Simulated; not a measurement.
# The cost of calculations on C2H4Sn

C2H4Sn (SMILES [CH2]1[CH2][Sn]1) has 7 atoms, and is taken here as neutral and with spin multiplicity 3, which need not be its ground state. A run at the CCSD(T)/def2-TZVP level (136 basis functions) took 1.9 min, on 1 thread of an Intel Xeon Platinum 8223CL (Skylake/Cascade Lake).

Neighbour distances: Sn–C 2.48 Å, C–C 1.40 Å, C–H 1.08 Å. Single points, computed with an electronic-structure code. Settings: unrestricted. Each run used 1 thread of an Intel Xeon Platinum 8223CL (Skylake/Cascade Lake).

| Method | Basis | Energy (hartree) | Wall time | Notes |
| --- | --- | --- | --- | --- |
| r²SCAN-D4 | def2-SVP (74 functions) | −292.82294 | 2.6 s | no search from other starts; core potential |
| HF | STO-3G (41 functions) | −6040.29680 | 1.9 s |  |

No cost ratio is given, since the runs differ in settings.

Another geometry was used too. Neighbour distances: Sn–C 2.58 Å, C–C 1.38 Å, C–H 1.09 Å. Single point, run with an electronic-structure code. Settings: def2-TZVP (136 functions); unrestricted; core potential. CCSD(T) (6 frozen orbitals) took 1.9 min on 1 thread of an Intel Xeon Platinum 8223CL (Skylake/Cascade Lake). Result: energy −292.05478 hartree, correlation energy −0.65380 hartree.

Another geometry was used too. Neighbour distances: Sn–C 2.25 Å, C–C 1.48 Å, C–H 1.10 Å. Single point, computed with an electronic-structure code. Settings: def2-TZVPD (166 functions); unrestricted; core potential. PBE0 took 6.9 s on 1 thread of an Intel Xeon Platinum 8223CL (Skylake/Cascade Lake). Result: energy −292.77690 hartree.

The CCSD(T)/def2-TZVP run was launched with `dft run input.yaml --threads 1 --pin off --max-ram 2610MiB --events-out events.jsonl --progress --plain --runs-dir runs`.

Each time is the wall time of a single run on a host shared with other jobs, which makes it rough. The times of the program are those of a development build of December 2026. Unless noted, its times include a search for a lower state from other starts. The results hold for the settings shown, and need not be converged.
